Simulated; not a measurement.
How long does PBE0 take for C7H4?

C7H4 (SMILES C#CC#CC#CC) has 11 atoms, and is taken here as neutral and with spin multiplicity 3, which need not be its ground state. A run at the PBE0/def2-SVPD level (172 basis functions) needed 2.9 min, on 2 threads of an Intel Xeon at 2.7 GHz.

Neighbour distances: C–C 1.22 to 1.45 Å, C–H 1.07 to 1.10 Å. Single point, run with an electronic-structure code. Settings: def2-SVPD (172 functions); unrestricted. PBE0 took 2.9 min on 2 threads of an Intel Xeon at 2.7 GHz. Result: energy −268.32955 hartree.

Another geometry was used too. Neighbour distances: C–C 1.21 to 1.44 Å, C–H 1.05 to 1.09 Å. Single point, computed with an electronic-structure code. Settings: def2-SVP (118 functions); unrestricted; no search from other starts. r²SCAN-D4 took 23 s on 2 threads of an Intel Xeon at 2.7 GHz. Result: energy −268.49102 hartree.

The PBE0/def2-SVPD run was launched with:
    dft run input.yaml --threads 2 --pin off --max-ram 4350MiB --events-out events.jsonl --progress --plain --runs-dir runs

Times are wall-clock times, each measured once on a shared host, where other jobs can slow it. The program was a development build of December 2026, and later builds may differ in speed. Unless noted, its times include a search for a lower state from other starts. Results belong to these settings; their convergence is not shown here.
